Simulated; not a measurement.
# C7H14: results and run times by method

C7H14 (SMILES C=CCCCCC) has 21 atoms, and is taken here as neutral and with spin multiplicity 1. A run at the CCSD(T)/def2-TZVPP level (413 basis functions) finished in 18 s, on one NVIDIA H100 GPU and 2 threads of an AMD EPYC 7R13 (Zen 3). Every run below took under a minute.

Neighbour distances: C–C 1.33 to 1.53 Å, C–H 1.08 to 1.10 Å. Single points, computed with an electronic-structure code. Each one ran with one NVIDIA H100 GPU and 2 threads of an AMD EPYC 7R13 (Zen 3).

| Method | Basis | Energy (hartree) | Correlation energy (hartree) | HOMO–LUMO gap (eV) | Dipole (D) | Wall time | Notes |
| --- | --- | --- | --- | --- | --- | --- | --- |
| LDA | def2-TZVPP (413 functions) | −272.63083 | – | 5.48 | – | 3.5 s |  |
| revPBE-D4 | def2-TZVPP (413 functions) | −275.21809 | – | 5.57 | – | 3.1 s |  |
| B97M-V | def2-TZVPP (413 functions) | −275.26765 | – | 6.04 | – | 4.3 s |  |
| r²SCAN-D4 | def2-TZVPP (413 functions) | −275.08239 | – | 5.99 | 0.49 | 4.6 s | also forces |
| CAM-B3LYP-D4 | def2-TZVPP (413 functions) | −275.10475 | – | 10.16 | – | 4.4 s |  |
| HSE06-D4 | def2-TZVPP (413 functions) | −274.90555 | – | 6.92 | – | 6.0 s |  |
| PBE0-D4 | def2-TZVPP (413 functions) | −274.92434 | – | 7.70 | – | 2.6 s |  |
| PBE-QIDH | def2-TZVPP (413 functions) | −274.87542 | – | – | – | 4.2 s | 7 frozen orbitals |
| MP2 | def2-QZVPP (819 functions) | −274.60459 | −1.28105 | – | – | 5.5 s | 7 frozen orbitals |
| RPA@PBE | def2-TZVPP (413 functions) | −275.27860 | −2.03196 | – | – | 4.5 s | 7 frozen orbitals |
| CCSD(T) | def2-TZVPP (413 functions) | −274.64389 | −1.33313 | – | – | 18 s | 7 frozen orbitals |

No ratio to LDA/def2-TZVPP is drawn for the higher levels, because of different settings or a GPU on a shared host.

The CCSD(T)/def2-TZVPP run was launched with `dft run in.yaml --threads 2 --pin off --events-out ev --progress --plain --max-ram 20480MiB --backend cuda --devices 0, --max-vram 18GiB`.

Times are wall-clock times, each measured once on a shared host, where other jobs can slow it. Other jobs may have used the GPU too. The program was a development build of December 2026, and later builds may differ in speed. Unless noted, its times include a search for a lower state from other starts. The results hold for the settings shown, and need not be converged.
